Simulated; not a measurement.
# WH3OClF4: results and run times by method

WH3OClF4 has 10 atoms, and is taken here as neutral and with spin multiplicity 1. A geometry optimisation at the BHLYP/def2-SVP level (135 basis functions) needed 2.1 min, on 4 threads of an Arm Neoverse V2. Every run below took under five minutes.

Neighbour distances at the start include: W–F 1.84 to 1.86 Å, W–O 1.91 Å, W–H 1.67 Å, Cl–H 1.33 Å. No bond of normal length joins WH2OF4 and HCl, which come within 2.21 Å. Geometry optimisation, run with an electronic-structure code. Settings: def2-SVP (135 functions); core potential. BHLYP took 2.1 min on 4 threads of an Arm Neoverse V2. Result: energy −1003.01914 hartree, dipole 2.62 D.

Neighbour distances at the start include: W–F 1.87 to 1.91 Å, W–O 1.93 Å, W–H 1.71 Å, Cl–H 1.34 Å. No bond of normal length joins WH2OF4 and HCl, which come within 2.21 Å. Geometry optimisation, run with an electronic-structure code. Settings: def2-SVP (135 functions); core potential. BLYP-D4 took 47 s on 4 threads of an Arm Neoverse V1. Result: energy −1003.35067 hartree, dipole 2.38 D.

The BHLYP run was launched with `dft run input.yaml --threads 4 --pin off --max-ram 5120MiB --backend cpu --events-out ev --progress --plain --runs-dir out`.

Each time is the wall time of a single run on a host shared with other jobs, which makes it rough. The times of the program are those of a development build of December 2026. Unless noted, its times include a search for a lower state from other starts. The results hold for the settings shown, and need not be converged.
